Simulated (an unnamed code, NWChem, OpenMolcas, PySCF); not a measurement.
How long does CCSD(T) take for AlSnSiH7?

AlSnSiH7 (SMILES [SiH3][AlH][SnH3]) has 10 atoms, and is taken here as neutral and with spin multiplicity 3, which need not be its ground state. A run at the CCSD(T)/def2-SVP level (97 basis functions) finished in 1.9 min in the unnamed code, on 1 thread of an Intel Xeon Platinum 8259CL (Cascade Lake).

Neighbour distances include: Al–Sn 2.66 Å, Al–Si 2.46 Å, Sn–H 1.71 Å, Si–H 1.49 Å. Single points, computed with the unnamed code. Settings: def2-SVP (97 functions); unrestricted; core potential. Hardware for each run: 1 thread of an Intel Xeon Platinum 8259CL (Cascade Lake).

Method    Energy (hartree)  Correlation energy (hartree)  Wall time  Notes
BLYP      −750.02369        –                             19 s
PBE       −749.79861        –                             19 s
r²SCAN    −750.13252        –                             34 s
HF        −747.95260        –                             16 s
B3LYP     −750.22424        –                             26 s
PBE0      −749.86770        –                             30 s
ωB97M-V   −749.97244        –                             3.4 min
PBE-QIDH  −749.39375        –                             42 s       14 frozen orbitals
MP2       −748.23178        −0.27918                      13 s       14 frozen orbitals
RPA@PBE   −748.51100        −0.60418                      35 s       14 frozen orbitals
CCSD(T)   −748.30858        −0.35598                      1.9 min    14 frozen orbitals

No ratio to PBE is drawn for the higher levels, because of different settings or searches for a lower state. MP2 gives 78 % of the correlation energy of CCSD(T).

The geometry is the same as above. Single points, run with OpenMolcas 26.06. Settings: def2-SVP (97 functions); unrestricted; core potential. Each one ran with 1 thread of an Intel Xeon 6975P-C (Granite Rapids).

Method  Energy (hartree)  Dipole (D)
PBE     −749.79861        1.64
r²SCAN  −750.13248        1.70
HF      −747.95260        2.76
B3LYP   −750.22424        1.61

The geometry is the same as above. Single points, run with PySCF 2.14.0. Settings: def2-SVP (97 functions); unrestricted; core potential. Each run used 1 thread of an Arm Neoverse V1.

Method   Energy (hartree)  Correlation energy (hartree)  Dipole (D)  Notes
PBE      −749.79861        –                             1.64
r²SCAN   −750.13251        –                             1.70
CCSD(T)  −748.30858        −0.35598                      –           14 frozen orbitals

The geometry is the same as above. Single points, computed with NWChem 7.3.0. Settings: def2-SVP (97 functions); unrestricted; core potential. Each one ran with 1 thread of an Intel Xeon at 2.3 GHz.

Method  Energy (hartree)  Correlation energy (hartree)  Dipole (D)  Notes
PBE     −749.79861        –                             1.64
HF      −747.95260        –                             2.76
PBE0    −749.86770        –                             1.73
MP2     −748.23178        −0.27918                      –           14 frozen orbitals

The CCSD(T) (unnamed code) run was launched with:
    dft run input.yaml --threads 1 --pin off --max-ram 3480MiB --events-out events.jsonl --progress --plain --runs-dir runs

Times are wall-clock times, each measured once on a shared host, where other jobs can slow it. The times of the unnamed code are those of a development build of December 2026. Unless noted, its times include a search for a lower state from other starts. Results belong to these settings; their convergence is not shown here.
